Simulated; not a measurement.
How long does CCSD(T) take for SiH3Te?

SiH3Te (SMILES [SiH2][TeH]) has 5 atoms, and is taken here as neutral and with spin multiplicity 2. A run at the CCSD(T)/def2-TZVPP level (134 basis functions) needed 61 s, on 2 threads of an Arm Neoverse V2. Every run below took under five minutes.

Neighbour distances: Si–Te 2.48 Å, Te–H 1.66 Å, Si–H 1.49 Å. Single points, run with an electronic-structure code. Settings: def2-TZVPP (134 functions); unrestricted; core potential. Each run used 2 threads of an Arm Neoverse V2.

Method     Energy (hartree)  Correlation energy (hartree)  Wall time  Notes
PBE-D4     −559.13647        –                             1.9 s
r²SCAN-D4  −559.37258        –                             5.0 s
B3LYP-D4   −559.41387        –                             2.9 s
PBE0-D4    −559.18383        –                             2.9 s
ωB97M-V    −559.22785        –                             11 s
CCSD(T)    −558.25944        −0.59251                      61 s       9 frozen orbitals

No ratio to PBE-D4 is drawn for the higher levels, because of different settings or searches for a lower state.

The CCSD(T) run was launched with:
    dft run in.yaml --threads 2 --pin off --events-out ev --progress --plain --max-ram 4352MiB

Each time is the wall time of a single run on a host shared with other jobs, which makes it rough. The times of the program are those of a development build of December 2026. Unless noted, its times include a search for a lower state from other starts. The results hold for the settings shown, and need not be converged.
